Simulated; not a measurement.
# GaSnHSO at 2 levels of theory: results, times and hardware

GaSnHSO (SMILES [OH][Sn]#[S][Ga]) has 5 atoms, and is taken here as neutral and with spin multiplicity 1. A run at the r²SCAN-D4/def2-SVP level (95 basis functions) took 2.9 s, on 1 thread of an Arm Neoverse V1. Every run below took under ten seconds.

Neighbour distances: Sn–S 2.43 Å, Sn–O 2.03 Å, Ga–S 2.28 Å, O–H 0.96 Å. Single points, run with an electronic-structure code. Each run used 1 thread of an Arm Neoverse V1.
- r²SCAN-D4 (def2-SVP, 95 functions; no search from other starts; core potential): 2.9 s; energy −2612.83965 hartree
- HF (STO-3G, 60 functions): 9.3 s; energy −8331.72490 hartree

No ratio is drawn from the two times, since the runs differ in settings.

The r²SCAN-D4/def2-SVP run was launched with `dft run input.yaml --threads 1 --pin off --max-ram 2610MiB --events-out events.jsonl --progress --plain --runs-dir runs`.

Times are wall-clock times, each measured once on a host shared with other jobs, which makes it rough. The program was a development build of December 2026, and later builds may differ in speed. Unless noted, its times include a search for a lower state from other starts. Results belong to these settings; their convergence is not shown here.
